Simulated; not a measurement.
# Timings for C6H6N2: r²SCAN, CCSD(T) and more

C6H6N2 (SMILES CC#Cc1ncc[nH]1) has 14 atoms, and is taken here as neutral and with spin multiplicity 1. A run at the CCSD(T)/def2-SVP level (142 basis functions) took 50 s, on 4 threads of an Arm Neoverse N1. Every run below took under a minute.

Neighbour distances: C–N 1.33 to 1.38 Å, C–C 1.22 to 1.45 Å, N–H 1.01 Å, C–H 1.09 to 1.10 Å. Single points, run with an electronic-structure code. Hardware for each run: 4 threads of an Arm Neoverse N1.
- MP2 (def2-TZVPP, 332 functions; 8 frozen orbitals): 15 s; energy −341.00337 hartree, correlation energy −1.34572 hartree
- CCSD(T) (def2-SVP, 142 functions; 8 frozen orbitals): 50 s; energy −340.47311 hartree, correlation energy −1.19285 hartree

No cost ratio is given, since the runs differ in settings.

Another geometry was used too. Neighbour distances: C–N 1.31 to 1.37 Å, C–C 1.20 to 1.44 Å, N–H 1.01 Å, C–H 1.07 to 1.09 Å. Single point, run with an electronic-structure code. Settings: def2-SVP (142 functions); no search from other starts. r²SCAN-D4 took 2.8 s on 4 threads of an Arm Neoverse N1. Result: energy −341.24358 hartree.

The CCSD(T)/def2-SVP run was launched with `dft run input.yaml --threads 4 --pin off --max-ram 7830MiB --events-out events.jsonl --progress --plain --runs-dir runs`.

Each time is the wall time of a single run on a shared host, where other jobs can slow it. The program was a development build of December 2026, and later builds may differ in speed. Unless noted, its times include a search for a lower state from other starts. Results belong to these settings; their convergence is not shown here.
